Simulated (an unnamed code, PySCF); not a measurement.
C4H4F3NO at 4 levels of theory: results, times and hardware

C4H4F3NO (SMILES O=CNC=CC(F)(F)F) has 13 atoms, and is taken here as neutral and with spin multiplicity 1. A run at the CCSD(T)/def2-SVP level (146 basis functions) needed 58 s in the unnamed code, on 4 threads of an Arm Neoverse V1.

Neighbour distances include: C–F 1.34 to 1.36 Å, C–O 1.21 Å, C–N 1.38 Å, C–C 1.34 to 1.49 Å. Single points, computed with the unnamed code. Each one ran with 4 threads of an Arm Neoverse V1.

Method   Basis                       Energy (hartree)  Correlation energy (hartree)  Wall time  Notes
MP2      def2-TZVPP (335 functions)  −583.48249        −1.80171                      10 s       9 frozen orbitals
CCSD(T)  def2-SVP (146 functions)    −582.47127        −1.48967                      58 s       9 frozen orbitals

No cost ratio is given, since the runs differ in settings.

Another geometry was used too. Neighbour distances include: C–F 1.34 to 1.35 Å, C–O 1.19 Å, C–N 1.37 to 1.39 Å, C–C 1.33 to 1.50 Å. NMR calculation, run with PySCF 2.14.0 (with in-house routines). Settings: pcSseg-1 (173 functions); density fitting; PBE0 on 1 thread of an Arm Neoverse V2. Result: mean C shielding 50.9 ppm, mean H shielding 25.32 ppm, HOMO–LUMO gap 6.56 eV.

Another geometry was used too. Neighbour distances include: C–F 1.35 Å, C–O 1.20 Å, C–N 1.37 Å, C–C 1.33 to 1.49 Å. Single point, run with the unnamed code. Settings: def2-SVP (146 functions); no search from other starts. r²SCAN-D4 took 1.8 s on 4 threads of an Arm Neoverse V1. Result: energy −583.62572 hartree.

The CCSD(T)/def2-SVP run was launched with:
    dft run input.yaml --threads 4 --pin off --max-ram 7830MiB --events-out events.jsonl --progress --plain --runs-dir runs

Each time is the wall time of a single run on a shared host, where other jobs can slow it. The unnamed code was a development build of December 2026, and later builds may differ in speed. Unless noted, its times include a search for a lower state from other starts. The results hold for the settings shown, and need not be converged.
